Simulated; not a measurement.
The cost of calculations on C6H5ClS

C6H5ClS (SMILES C=Cc1cscc1Cl) has 13 atoms, and is taken here as neutral and with spin multiplicity 1. A run at the CCSD(T)/def2-SVP level (145 basis functions) finished in 61 s, on 2 threads of an Arm Neoverse V2. Every run below took under five minutes.

Neighbour distances: C–Cl 1.74 Å, C–S 1.72 to 1.73 Å, C–C 1.34 to 1.46 Å, C–H 1.09 Å. Single points, computed with an electronic-structure code. Each run used 2 threads of an Arm Neoverse V2.

Method   Basis                       Energy (hartree)  Correlation energy (hartree)  Wall time  Notes
MP2      def2-TZVPP (340 functions)  −1088.52775       −1.31610                      23 s       16 frozen orbitals
CCSD(T)  def2-SVP (145 functions)    −1087.81262       −1.15461                      61 s       16 frozen orbitals

No cost ratio is given, since the runs differ in settings.

Another geometry was used too. Neighbour distances: C–Cl 1.72 Å, C–S 1.71 to 1.72 Å, C–C 1.33 to 1.45 Å, C–H 1.07 to 1.08 Å. Single point, run with an electronic-structure code. Settings: def2-SVP (145 functions); no search from other starts. r²SCAN-D4 took 4.5 s on 2 threads of an Arm Neoverse V2. Result: energy −1089.37594 hartree, HOMO–LUMO gap 4.22 eV.

The CCSD(T)/def2-SVP run was launched with:
    dft run input.yaml --threads 2 --pin off --max-ram 5220MiB --events-out events.jsonl --progress --plain --runs-dir runs

Times are wall-clock times, each measured once on a host shared with other jobs, which makes it rough. The times of the program are those of a development build of December 2026. Unless noted, its times include a search for a lower state from other starts. Results belong to these settings; their convergence is not shown here.
